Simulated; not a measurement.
# B7Si: results and run times by method

B7Si has 8 atoms, and is taken here with a charge of +1 and with spin multiplicity 3, which need not be its ground state. A run at the PBE0-D4/def2-TZVP level (254 basis functions) needed 11 s, on 4 threads of an Arm Neoverse V1. Every run below took under a minute.

Neighbour distances: B–Si 1.90 to 2.26 Å, B–B 1.56 to 1.83 Å. Single points, computed with an electronic-structure code. Settings: def2-TZVP (254 functions); unrestricted; no search from other starts. Hardware for each run: 4 threads of an Arm Neoverse V1.
- PBE-D4 (started from an earlier run): 5.5 s; energy −462.55910 hartree
- BHLYP-D4 (started from an earlier run): 12 s; energy −462.85530 hartree
- PBE0-D4: 11 s; energy −462.60069 hartree

No ratio to PBE-D4 is drawn for BHLYP-D4 or PBE0-D4, because of different settings or a start from an earlier run.

The PBE0-D4 run was launched with `dft run in.yaml --threads 4 --pin off --events-out ev --progress --plain --max-ram 4787MiB`.

Each time is the wall time of a single run on a shared host, where other jobs can slow it. The times of the program are those of a development build of December 2026. The results hold for the settings shown, and need not be converged.
